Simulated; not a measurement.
# What PBE and r²SCAN cost for LiIrIn2

The system is a crystal of composition LiIrIn2. A relaxation of cell and atoms at the r²SCAN level (4 atoms, 12×12×12 k mesh) took 65 s, on 1 thread of an Intel Xeon Platinum 8375C (Ice Lake). Every run below took under five minutes.

Starting cell: 4 atoms, space group Fm-3m, edges of 4.585 Å, angles of 60°, 17.04 Å³ per atom. Relaxations of cell and atoms, computed with an electronic-structure code. Settings: a 12×12×12 k mesh; no spin polarisation.
- PBE (plane waves to 420 eV with PAW): 46 s on 1 thread of an Intel Xeon Platinum 8259CL (Cascade Lake); relaxed volume 17.47 Å³/atom, no gap
- r²SCAN (plane waves to 500 eV with PAW): 65 s on 1 thread of an Intel Xeon Platinum 8375C (Ice Lake); relaxed volume 17.00 Å³/atom, no gap

No ratio is drawn from the two times, since the runs differ in hardware and settings.

The r²SCAN run was launched with `dft run input.yaml --threads 1 --pin off --max-ram 2560MiB --backend cpu --events-out ev --progress --plain --runs-dir out`.

Times are wall-clock times, each measured once on a shared host, where other jobs can slow it. The program was a development build of December 2026, and later builds may differ in speed. Results belong to these settings; their convergence is not shown here.
